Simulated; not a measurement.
# C2H4CuNO: results and run times by method

C2H4CuNO has 9 atoms, and is taken here as neutral and with spin multiplicity 3, which need not be its ground state. A run at the CCSD(T)/def2-SVP level (107 basis functions) needed 6.0 min, on 2 threads of an Arm Neoverse V2. Every run below took under ten minutes.

Neighbour distances include: Cu–O 1.76 Å, Cu–N 1.79 Å, C–N 1.17 Å, C–C 1.45 Å. Single points, computed with an electronic-structure code. Settings: def2-TZVP (193 functions); unrestricted; no search from other starts. Each run used 4 threads of an Intel Xeon 6975P-C (Granite Rapids).
- PBE-D4 (started from an earlier run): 4.5 s; energy −1848.60512 hartree
- r²SCAN-D4 (started from an earlier run): 8.0 s; energy −1848.96076 hartree
- PBE0-D4: 26 s; energy −1848.59069 hartree

No ratio to PBE-D4 is drawn for r²SCAN-D4 or PBE0-D4, because of different settings or a start from an earlier run.

Another geometry was used too. Neighbour distances include: Cu–O 1.76 Å, Cu–N 1.79 Å, C–N 1.23 Å, C–C 1.49 Å. Single points, run with an electronic-structure code. Settings: unrestricted. Each one ran with 2 threads of an Arm Neoverse V2.
- MP2 (def2-TZVPP, 244 functions; 9 frozen orbitals): 2.2 min; energy −1847.85766 hartree, correlation energy −1.49442 hartree
- CCSD(T) (def2-SVP, 107 functions; 9 frozen orbitals): 6.0 min; energy −1846.83562 hartree, correlation energy −0.96678 hartree

No cost ratio is given, since the runs differ in settings.

The CCSD(T)/def2-SVP run was launched with `dft run input.yaml --threads 2 --pin off --max-ram 5220MiB --events-out events.jsonl --progress --plain --runs-dir runs`.

Each time is the wall time of a single run on a shared host, where other jobs can slow it. The times of the program are those of a development build of December 2026. Unless noted, its times include a search for a lower state from other starts. Results belong to these settings; their convergence is not shown here.
